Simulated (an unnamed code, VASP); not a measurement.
# K3LuP2: PBEsol and r²SCAN

The system is a crystal of composition K3LuP2. A relaxation of cell and atoms at the r²SCAN+rVV10 level (6 atoms, 8×8×8 k mesh) took 3.4 min in the unnamed code, on 2 threads of an Intel Xeon Platinum 8488C (Sapphire Rapids).

Starting cell: 6 atoms, space group Immm, edges of 9.779 Å, angles of 161.7°, 142.7° and 41.9°, 29.71 Å³ per atom. Relaxation of cell and atoms, computed with the unnamed code. Settings: plane waves to 500 eV with PAW; an 8×8×8 k mesh; no spin polarisation. r²SCAN+rVV10 took 3.4 min on 2 threads of an Intel Xeon Platinum 8488C (Sapphire Rapids). Result: relaxed volume 30.21 Å³/atom, no gap.

The cell is the same as at the start above. Single point with forces and stress, run with VASP 6.6.1. Settings: plane waves to 600 eV with PAW (K_sv, Lu, P); a 6×6×6 k mesh; no spin polarisation; PBEsol. Result: no gap, pressure 0.1 GPa, largest force 0.009 eV/Å.

The r²SCAN+rVV10 run was launched with `dft run input.yaml --threads 2 --pin off --max-ram 2211MiB --backend cpu --events-out ev --progress --plain --runs-dir out`.

Times are wall-clock times, each measured once on a shared host, where other jobs can slow it. The unnamed code was a development build of December 2026, and later builds may differ in speed. Results belong to these settings; their convergence is not shown here.
